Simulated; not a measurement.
# Mg64Si31I at 2 levels of theory: results, times and hardware

The system is a supercell of composition Mg64Si31I with a charge of +2 per cell. A run at the HSE06 level (96 atoms, 1×1×1 shifted k mesh) needed 79 s, on one NVIDIA GB200 GPU and 8 threads of an Arm Neoverse V2. Every run below took under five minutes.

Cell: 96 atoms, edges of 12.649 Å, angles of 90°, 21.08 Å³ per atom. Single point with forces, populations and analysis of states, computed with an electronic-structure code. Settings: plane waves to 420 eV with PAW; a 1×1×1 shifted k mesh; spin-polarised; symmetry off. HSE06 took 79 s on one NVIDIA GB200 GPU and 8 threads of an Arm Neoverse V2. Result: largest force 0.056 eV/Å.

At one k point in this cell, the results of HSE06 may be off.

Starting cell: 96 atoms, edges of 12.649 Å, angles of 90°, 21.08 Å³ per atom. Its atoms' positions may differ from those above. Relaxation of the atoms, run with an electronic-structure code. Further output: populations. Settings: plane waves to 420 eV with PAW; a 1×1×1 shifted k mesh; spin-polarised; symmetry off. PBEsol took 7.2 s on one NVIDIA GB200 GPU and 8 threads of an Arm Neoverse V2. Result: gap 0.09 eV, net moment 0.98 μB.

The HSE06 run was launched with `dft run in.yaml --threads 8 --pin off --max-ram 118750MiB --runs-dir r --events-out ev --progress --plain --backend cuda --devices 0, --max-vram 170GiB`.

Times are wall-clock times, each measured once on a shared host, where other jobs can slow it. Other jobs may have used the GPU too. The times of the program are those of a development build of December 2026. With spin, its times can include a search for a lower state. Gaps lie between the cell's highest filled and lowest empty level on the k mesh. Results belong to these settings; their convergence is not shown here.
